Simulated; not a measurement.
# The cost of calculations on C5H5F2NO

C5H5F2NO (SMILES FC(F)Cc1ccno1) has 14 atoms, and is taken here as neutral and with spin multiplicity 1. A run at the r²SCAN-D4/def2-SVP level (151 basis functions) finished in 1.6 s, on 4 threads of an Arm Neoverse V2.

Neighbour distances include: C–F 1.35 Å, N–O 1.35 Å, C–O 1.34 Å, C–N 1.30 Å. Single points, computed with an electronic-structure code. Each run used 4 threads of an Arm Neoverse V2.

| Method | Basis | Energy (hartree) | Wall time | Notes |
| --- | --- | --- | --- | --- |
| r²SCAN-D4 | def2-SVP (151 functions) | −522.49602 | 1.6 s | no search from other starts |
| HF | STO-3G (50 functions) | −513.56244 | 0.18 s |  |

No ratio is drawn from the two times, since the runs differ in settings.

The r²SCAN-D4/def2-SVP run was launched with `dft run input.yaml --threads 4 --pin off --max-ram 7830MiB --events-out events.jsonl --progress --plain --runs-dir runs`.

Times are wall-clock times, each measured once on a host shared with other jobs, which makes it rough. The times of the program are those of a development build of December 2026. Unless noted, its times include a search for a lower state from other starts. Results belong to these settings; their convergence is not shown here.
